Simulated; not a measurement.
# C3H5Mg: results and run times by method

C3H5Mg (SMILES [MgH][C]1CC1) has 9 atoms, and is taken here as neutral and with spin multiplicity 2. A run at the r²SCAN-D4/def2-SVP level (85 basis functions) took 2.4 s, on 2 threads of an Arm Neoverse V2. Every run below took under ten seconds.

Neighbour distances: Mg–C 2.05 Å, C–C 1.49 to 1.50 Å, Mg–H 1.66 Å, C–H 1.08 to 1.09 Å. Single points, run with an electronic-structure code. Settings: unrestricted. Each run used 2 threads of an Arm Neoverse V2.
- r²SCAN-D4 (def2-SVP, 85 functions; no search from other starts): 2.4 s; energy −317.00211 hartree
- HF (STO-3G, 29 functions): 0.10 s; energy −312.10267 hartree

No cost ratio is given, since the runs differ in settings.

The r²SCAN-D4/def2-SVP run was launched with `dft run input.yaml --threads 2 --pin off --max-ram 4350MiB --events-out events.jsonl --progress --plain --runs-dir runs`.

Times are wall-clock times, each measured once on a shared host, where other jobs can slow it. The program was a development build of December 2026, and later builds may differ in speed. Unless noted, its times include a search for a lower state from other starts. The results hold for the settings shown, and need not be converged.
